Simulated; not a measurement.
How long does PBE-QIDH take for CeF6?

CeF6 has 7 atoms, and is taken here with a charge of −2 and with spin multiplicity 3, which need not be its ground state. A run at the PBE-QIDH/def2-TZVP level (279 basis functions) took 63 s, on 4 threads of an Intel Xeon Platinum 8375C (Ice Lake), building on an earlier run. Every run below took under five minutes.

Neighbour distances: Ce–F 2.16 Å. Single points, computed with an electronic-structure code. Settings: def2-TZVP (279 functions); unrestricted; no search from other starts; core potential. Each run used 4 threads of an Intel Xeon Platinum 8375C (Ice Lake).

Method    Energy (hartree)  Wall time  Notes
PBE-D4    −1074.08361       18 s       started from an earlier run
PBE0-D4   −1074.01204       49 s
PBE-QIDH  −1073.75254       63 s       10 frozen orbitals; started from an earlier run

No ratio to PBE-D4 is drawn for PBE0-D4 or PBE-QIDH, because of different settings or a start from an earlier run. The highest filled level lies above zero in at least one run, where the extra charge is then held only by the finite basis.

The PBE-QIDH run was launched with:
    dft run in.yaml --threads 4 --pin off --events-out ev --progress --plain --max-ram 8704MiB

Times are wall-clock times, each measured once on a shared host, where other jobs can slow it. The times of the program are those of a development build of December 2026. Results belong to these settings; their convergence is not shown here.
